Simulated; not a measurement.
# Timings for C14H24O6: PBE, PBE0 and more

C14H24O6 has 44 atoms, and is taken here with a charge of −1 and with spin multiplicity 2. A run at the PBE0-D4/def2-TZVP level (764 basis functions) finished in 14 s, on one NVIDIA H100 GPU and 2 threads of an AMD EPYC 7R13 (Zen 3). Every run below took under a minute.

Neighbour distances: C–O 1.22 to 1.46 Å, C–C 1.51 to 1.54 Å, C–H 1.10 to 1.11 Å. Single points, computed with an electronic-structure code. Settings: unrestricted; no search from other starts; density fitting. Each one ran with one NVIDIA H100 GPU and 2 threads of an AMD EPYC 7R13 (Zen 3).

| Method | Basis | Energy (hartree) | Wall time | Notes |
| --- | --- | --- | --- | --- |
| PBE-D4 | def2-TZVP (764 functions) | −998.54904 | 9.5 s | started from an earlier run |
| HF | def2-mTZVPP (530 functions) | −993.57666 | 5.5 s |  |
| PBE0-D4 | def2-TZVP (764 functions) | −998.58283 | 14 s |  |
| ωB97M-V | def2-TZVP (764 functions) | −999.28064 | 24 s | started from an earlier run |

No ratio to PBE-D4/def2-TZVP is drawn for PBE0-D4/def2-TZVP or ωB97M-V/def2-TZVP, because of different settings or a start from an earlier run. The highest filled level lies above zero in at least one run, where the extra charge is then held only by the finite basis.

The PBE0-D4/def2-TZVP run was launched with `dft run in.yaml --threads 2 --pin off --events-out ev --progress --plain --max-ram 32768MiB --backend cuda --devices 0, --max-vram 18GiB`.

Times are wall-clock times, each measured once on a host shared with other jobs, which makes it rough. Other jobs may have used the GPU too. The program was a development build of December 2026, and later builds may differ in speed. Results belong to these settings; their convergence is not shown here.
